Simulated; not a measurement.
# Al5BAs6: results and run times by method

The system is a crystal of composition Al5BAs6. A run at the r²SCAN level (12 atoms, 6×6×4 k mesh) needed 75 s, on 4 threads of an Intel Xeon Platinum 8375C (Ice Lake).

Cell: 12 atoms, space group P31m, edges of 6.813, 6.813 and 6.469 Å, angles of 90°, 90° and 120°, 21.67 Å³ per atom. Single points with forces and stress, run with an electronic-structure code. Settings: no spin polarisation. Hardware for each run: 4 threads of an Intel Xeon Platinum 8375C (Ice Lake).

| Method | Basis | k mesh | Gap (eV) | Pressure (GPa) | Largest force (eV/Å) | Wall time | Notes |
| --- | --- | --- | --- | --- | --- | --- | --- |
| PBE | PAW, 420 eV | 3×3×4 | 1.22 | 0.0 | 0.003 | 3.8 s |  |
| r²SCAN | PAW, 500 eV | 6×6×4 | 1.51 | −1.8 | 0.165 | 75 s | also bands on a path, DOS, populations and fields on a grid |

No cost ratio is given, since the runs differ in settings.

The r²SCAN run was launched with `dft run input.yaml --threads 4 --pin off --max-ram 8192MiB --backend cpu --events-out ev --progress --plain --runs-dir out`.

Each time is the wall time of a single run on a shared host, where other jobs can slow it. The times of the program are those of a development build of December 2026. Gaps are read on the k mesh, which can miss the band edges. Results belong to these settings; their convergence is not shown here.
